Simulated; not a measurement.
# How long does HSE06 take for Hf32CO62?

The system is a supercell of composition Hf32CO62. A run at the HSE06 level (95 atoms, 1×1×1 k mesh) took 25 s, on one NVIDIA H100 GPU and 4 threads of an AMD EPYC 7R13 (Zen 3), building on an earlier run.

Cell: 95 atoms, edges of 10.323, 10.425 and 10.705 Å, angles of 90°, 99.7° and 90°, 11.96 Å³ per atom. Single points with forces, computed with an electronic-structure code. Settings: a 1×1×1 k mesh; no spin polarisation. Hardware for each run: one NVIDIA H100 GPU and 4 threads of an AMD EPYC 7R13 (Zen 3).

| Method | Basis | Gap (eV) | Largest force (eV/Å) | Wall time | Notes |
| --- | --- | --- | --- | --- | --- |
| PBE | PAW (an earlier set), 420 eV | 1.83 | 0.035 | 1.9 s | started from an earlier run |
| r²SCAN | PAW (an earlier set), 500 eV | 2.06 | 0.241 | 3.5 s |  |
| HSE06 | PAW (an earlier set), 420 eV | 2.72 | 0.342 | 25 s | started from an earlier run; also populations and analysis of states |

No ratio to PBE is drawn for r²SCAN or HSE06, since the runs differ in settings. The gap is 0.89 eV wider with HSE06 than with PBE.

Times are wall-clock times, each measured once on a host shared with other jobs, which makes it rough. Other jobs may have used the GPU too. The times of the program are those of a development build of December 2026. Gaps lie between the cell's highest filled and lowest empty level on the k mesh. Results belong to these settings; their convergence is not shown here.
